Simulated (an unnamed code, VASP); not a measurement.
# How long does r²SCAN take for Rh2Ni?

The system is a crystal of composition Rh2Ni. A relaxation of cell and atoms at the r²SCAN level (6 atoms, 5×5×5 k mesh) took 38 min in VASP, with 1 MPI rank on an AMD EPYC (Zen 3).

Starting cell: 6 atoms, space group Fd-3m, edges of 4.742 Å, angles of 60°, 12.57 Å³ per atom. Relaxation of cell and atoms, run with VASP 6.6.1. Settings: plane waves to 660 eV with PAW (Ni, Rh_pv); a 5×5×5 k mesh; no spin polarisation. r²SCAN took 38 min with 1 MPI rank on an AMD EPYC (Zen 3). Result: relaxed volume 14.44 Å³/atom, no gap.

The time of r²SCAN includes a first relaxation with PBE, which took 7.2 min.

Another cell: 6 atoms, space group Fd-3m, edges of 4.667 Å, angles of 60°, 11.98 Å³ per atom. Single point with forces and stress, computed with the unnamed code. Settings: plane waves to 420 eV with PAW; a 5×5×5 k mesh; no spin polarisation; PBE. Result: no gap, pressure 66.5 GPa.

Each step of the r²SCAN run was launched with `mpirun -np 1 vasp_std > vasp.out`.

Times are wall-clock times, each measured once on a shared host, where other jobs can slow it. The unnamed code was a development build of December 2026. Results belong to these settings; their convergence is not shown here.
